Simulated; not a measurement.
# C5H6FNO at 3 levels of theory: results, times and hardware

C5H6FNO (SMILES COc1[nH]ccc1F) has 14 atoms, and is taken here as neutral and with spin multiplicity 1. A run at the CCSD(T)/def2-SVP level (142 basis functions) took 2.1 min, on 2 threads of an Intel Xeon at 2.5 GHz (Skylake/Cascade Lake). Every run below took under five minutes.

Neighbour distances include: C–F 1.34 Å, C–O 1.34 to 1.41 Å, C–N 1.36 to 1.37 Å, C–C 1.38 to 1.42 Å. Single points, computed with an electronic-structure code. Each one ran with 2 threads of an Intel Xeon at 2.5 GHz (Skylake/Cascade Lake).

| Method | Basis | Energy (hartree) | Correlation energy (hartree) | Wall time | Notes |
| --- | --- | --- | --- | --- | --- |
| MP2 | def2-TZVPP (332 functions) | −423.18472 | −1.48396 | 51 s | 8 frozen orbitals |
| CCSD(T) | def2-SVP (142 functions) | −422.48341 | −1.27146 | 2.1 min | 8 frozen orbitals |

No cost ratio is given, since the runs differ in settings.

Another geometry was used too. Neighbour distances include: C–F 1.35 Å, C–O 1.36 to 1.41 Å, C–N 1.36 to 1.37 Å, C–C 1.36 to 1.41 Å. Single point, run with an electronic-structure code. Settings: def2-SVP (142 functions); no search from other starts. r²SCAN-D4 took 8.4 s on 2 threads of an Intel Xeon at 2.5 GHz (Skylake/Cascade Lake). Result: energy −423.38171 hartree, HOMO–LUMO gap 5.14 eV.

The CCSD(T)/def2-SVP run was launched with `dft run input.yaml --threads 2 --pin off --max-ram 5220MiB --events-out events.jsonl --progress --plain --runs-dir runs`.

Times are wall-clock times, each measured once on a shared host, where other jobs can slow it. The program was a development build of December 2026, and later builds may differ in speed. Unless noted, its times include a search for a lower state from other starts. Results belong to these settings; their convergence is not shown here.
